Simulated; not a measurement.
Timings for CH5AlN2Si: PBE and B3LYP

CH5AlN2Si (SMILES [NH2][Al]1[N]=C[SiH2]1) has 10 atoms, and is taken here as neutral and with spin multiplicity 1. A geometry optimisation at the B3LYP-D4/def2-SVP level (103 basis functions) finished in 34 s, on 2 threads of an Arm Neoverse V1. Every run below took under a minute.

Neighbour distances at the start include: Al–Si 2.05 Å, Al–N 1.85 to 1.91 Å, Si–C 1.85 Å, C–N 1.39 Å. Geometry optimisations, computed with an electronic-structure code.

Method    Basis                     Energy (hartree)  Dipole (D)  Wall time  Hardware
PBE       6-31G (63 functions)      −681.95904        2.63        23 s       1 thread, Intel Xeon 6975P-C (Granite Rapids)
B3LYP-D4  def2-SVP (103 functions)  −682.31579        2.54        34 s       2 threads, Arm Neoverse V1

No cost ratio is given, since the runs differ in hardware and settings.

The B3LYP-D4/def2-SVP run was launched with:
    dft run input.yaml --threads 2 --pin off --max-ram 3072MiB --backend cpu --events-out ev --progress --plain --runs-dir out

Times are wall-clock times, each measured once on a shared host, where other jobs can slow it. The times of the program are those of a development build of December 2026. Unless noted, its times include a search for a lower state from other starts. Results belong to these settings; their convergence is not shown here.
